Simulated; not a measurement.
# Timings for TaZn31S32: PBEsol and HSE06

The system is a supercell of composition TaZn31S32 with a charge of +1 per cell. A run at the HSE06 level (64 atoms, 1×1×1 shifted k mesh) took 49 s, on one NVIDIA GB300 GPU and 8 threads of an Arm Neoverse V2. Every run below took under a minute.

Cell: 64 atoms, edges of 10.713 Å, angles of 90°, 19.21 Å³ per atom. Single point with forces, populations and analysis of states, run with an electronic-structure code. Settings: plane waves to 420 eV with PAW; a 1×1×1 shifted k mesh; no spin polarisation; symmetry off. HSE06 took 49 s on one NVIDIA GB300 GPU and 8 threads of an Arm Neoverse V2. Result: gap 1.07 eV, largest force 0.195 eV/Å.

Starting cell: 64 atoms, edges of 10.713 Å, angles of 90°, 19.21 Å³ per atom. Its atoms' positions may differ from those above. Relaxation of the atoms, run with an electronic-structure code. Further output: populations. Settings: plane waves to 420 eV with PAW; a 1×1×1 shifted k mesh; no spin polarisation; symmetry off. PBEsol took 10 s on one NVIDIA GB300 GPU and 8 threads of an Arm Neoverse V2. Result: no gap.

The HSE06 run was launched with `dft run in.yaml --threads 8 --pin off --max-ram 118750MiB --runs-dir r --events-out ev --progress --plain --backend cuda --devices 0,`.

Times are wall-clock times, each measured once on a host shared with other jobs, which makes it rough. Other jobs may have used the GPU too. The program was a development build of December 2026, and later builds may differ in speed. Gaps lie between the cell's highest filled and lowest empty level on the k mesh. The 1×1×1 mesh is coarse, and a denser one would cost more. Results belong to these settings; their convergence is not shown here.
